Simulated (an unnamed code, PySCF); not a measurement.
# Timings for GeHSCl3: PBE, CCSD(T) and more

GeHSCl3 (SMILES [SH][Ge]([Cl])([Cl])[Cl]) has 6 atoms, and is taken here as neutral and with spin multiplicity 1. A run at the CCSD(T)/def2-TZVPP level (230 basis functions) needed 2.7 min in the unnamed code, on 4 threads of an Arm Neoverse V1.

Neighbour distances: Ge–Cl 2.12 to 2.13 Å, Ge–S 2.19 Å, S–H 1.35 Å. Single points, run with the unnamed code. Each one ran with 4 threads of an Arm Neoverse V1.

| Method | Basis | Energy (hartree) | Correlation energy (hartree) | HOMO–LUMO gap (eV) | Dipole (D) | Wall time | Notes |
| --- | --- | --- | --- | --- | --- | --- | --- |
| BLYP-D4 | def2-TZVPP (230 functions) | −3856.67712 | – | 4.02 | – | 2.2 s |  |
| revPBE-D4 | def2-TZVPP (230 functions) | −3856.14953 | – | 4.19 | – | 2.3 s |  |
| B97M-V | def2-TZVPP (230 functions) | −3855.77353 | – | 4.86 | – | 9.0 s |  |
| r²SCAN-D4 | def2-TZVPP (230 functions) | −3856.49730 | – | 4.66 | 1.44 | 6.0 s | also forces |
| HSE06-D4 | def2-TZVPP (230 functions) | −3855.74543 | – | 5.61 | – | 5.5 s |  |
| PBE0-D4 | def2-TZVPP (230 functions) | −3855.77511 | – | 6.38 | – | 4.6 s |  |
| r²SCAN0-D4 | def2-TZVPP (230 functions) | −3856.46452 | – | 6.71 | – | 7.5 s |  |
| B2PLYP | def2-TZVPP (230 functions) | −3855.73457 | – | – | – | 6.5 s | 29 frozen orbitals |
| MP2 | def2-QZVPP (399 functions) | −3853.61312 | −1.32062 | – | – | 20 s | 29 frozen orbitals |
| RPA@PBE | def2-TZVPP (230 functions) | −3853.70028 | −1.57735 | – | – | 4.6 s | 29 frozen orbitals |
| CCSD(T) | def2-TZVPP (230 functions) | −3853.28589 | −1.08415 | – | – | 2.7 min | 29 frozen orbitals |

At the same numerical settings on the same kind of machine, B2PLYP/def2-TZVPP took about 2.9 times as long as BLYP-D4/def2-TZVPP, RPA@PBE/def2-TZVPP about 2.1 times and CCSD(T)/def2-TZVPP about 74 times. No ratio to BLYP-D4/def2-TZVPP is drawn for r²SCAN-D4/def2-TZVPP or MP2/def2-QZVPP, since the runs differ in settings.

Neighbour distances: Ge–Cl 2.12 to 2.13 Å, Ge–S 2.19 Å, S–H 1.35 Å. Single points, run with PySCF 2.14.0. Settings: def2-TZVPP (230 functions); density fitting. Hardware for each run: 2 threads of an Intel Xeon 6975P-C (Granite Rapids).

| Method | Energy (hartree) | HOMO–LUMO gap (eV) | Dipole (D) | Notes |
| --- | --- | --- | --- | --- |
| PBE-D4 | −3855.57935 | 4.13 | 1.38 |  |
| r²SCAN-D4 | −3856.49752 | 4.66 | 1.44 |  |
| PBE0-D4 | −3855.77515 | 6.38 | 1.44 |  |
| PBE-QIDH | −3855.05714 | – | – | 34 frozen orbitals |

The CCSD(T)/def2-TZVPP run was launched with `dft run in.yaml --threads 4 --pin off --events-out ev --progress --plain --max-ram 10444MiB`.

Each time is the wall time of a single run on a host shared with other jobs, which makes it rough. The unnamed code was a development build of December 2026, and later builds may differ in speed. Unless noted, its times include a search for a lower state from other starts. Results belong to these settings; their convergence is not shown here.
